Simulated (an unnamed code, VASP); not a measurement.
# How long does r²SCAN take for WC2?

The system is a crystal of composition WC2. A relaxation of cell and atoms at the r²SCAN level (6 atoms, 10×10×8 k mesh) needed 2.8 min in the unnamed code, on 1 thread of an Arm Neoverse V1.

Starting cell: 6 atoms, space group I4/mmm, edges of 3.685, 3.685 and 4.291 Å, angles of 90°, 90° and 108.8°, 9.19 Å³ per atom. Relaxation of cell and atoms, run with the unnamed code. Settings: plane waves to 500 eV with PAW; a 10×10×8 k mesh; no spin polarisation. r²SCAN took 2.8 min on 1 thread of an Arm Neoverse V1. Result: relaxed volume 9.20 Å³/atom, no gap.

Starting cell: 3 atoms, space group I4/mmm, edges of 3.680 Å, angles of 130.9°, 130.9° and 71.9°, 9.27 Å³ per atom. Relaxation of cell and atoms, computed with VASP 6.6.1. Settings: plane waves to 600 eV with PAW (C, W_sv); a 20×20×20 k mesh; no spin polarisation; PBE with 1 MPI rank on an AMD EPYC 9R45 (Zen 5). Result: relaxed volume 9.27 Å³/atom, no gap.

The r²SCAN run was launched with `dft run input.yaml --threads 1 --pin off --max-ram 2560MiB --backend cpu --events-out ev --progress --plain --runs-dir out`.

Times are wall-clock times, each measured once on a host shared with other jobs, which makes it rough. The unnamed code was a development build of December 2026, and later builds may differ in speed. The results hold for the settings shown, and need not be converged.
